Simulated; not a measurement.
What PBE and CCSD(T) cost for CH3OSSi

CH3OSSi has 7 atoms, and is taken here with a charge of +1 and with spin multiplicity 1. A run at the CCSD(T)/def2-TZVPP level (188 basis functions) needed 36 s, on 2 threads of an Arm Neoverse V2. Every run below took under a minute.

Neighbour distances include: Si–O 1.58 Å, C–S 1.57 Å, Si–C 1.72 Å, S–H 1.37 Å. Single points, computed with an electronic-structure code. Settings: def2-TZVPP (188 functions). Each run used 2 threads of an Arm Neoverse V2.

Method     Energy (hartree)  Correlation energy (hartree)  HOMO–LUMO gap (eV)  Wall time  Notes
PBE-D4     −802.12482        –                             –                   1.7 s
r²SCAN-D4  −802.45431        –                             –                   3.6 s
B3LYP-D4   −802.61454        –                             –                   2.1 s
PBE0-D4    −802.17871        –                             3.57                2.4 s
ωB97M-V    −802.48785        –                             –                   7.0 s
CCSD(T)    −801.43271        −0.71771                      –                   36 s       12 frozen orbitals

On like hardware and at like settings, r²SCAN-D4 took about 2.1 times as long as PBE-D4, ωB97M-V about 4.1 times and CCSD(T) about 21 times.

The CCSD(T) run was launched with:
    dft run in.yaml --threads 2 --pin off --events-out ev --progress --plain --max-ram 4352MiB

Times are wall-clock times, each measured once on a host shared with other jobs, which makes it rough. The program was a development build of December 2026, and later builds may differ in speed. Unless noted, its times include a search for a lower state from other starts. Results belong to these settings; their convergence is not shown here.
